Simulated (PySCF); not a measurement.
# C5H11FO at 2 levels of theory: results, times and hardware

C5H11FO (SMILES COC(C)CCF) has 18 atoms, and is taken here as neutral and with spin multiplicity 1. A TDDFT calculation at the PBE0/def2-SVPD level (234 basis functions) finished in 32 s in PySCF, on 1 thread of an Arm Neoverse V2. Every run below took under a minute.

Neighbour distances: C–F 1.38 Å, C–O 1.40 to 1.42 Å, C–C 1.52 to 1.53 Å, C–H 1.09 to 1.10 Å. TDDFT calculations with polarisability, run with PySCF 2.14.0 (with in-house routines). Settings: density fitting.

| Method | Basis | Lowest singlet excitation (eV) | HOMO–LUMO gap (eV) | Wall time | Hardware | Notes |
| --- | --- | --- | --- | --- | --- | --- |
| KT2 | def2-SVP (153 functions) | 6.79 | 6.74 | 20 s | 1 thread, Arm Neoverse V1 | 6 singlets and 2 triplets |
| PBE0 | def2-SVPD (234 functions) | 7.08 | 8.26 | 32 s | 1 thread, Arm Neoverse V2 | 6 singlets and 2 triplets |

No cost ratio is given, since the runs differ in hardware and settings.

Times are wall-clock times, each measured once on a host shared with other jobs, which makes it rough. Results belong to these settings; their convergence is not shown here.
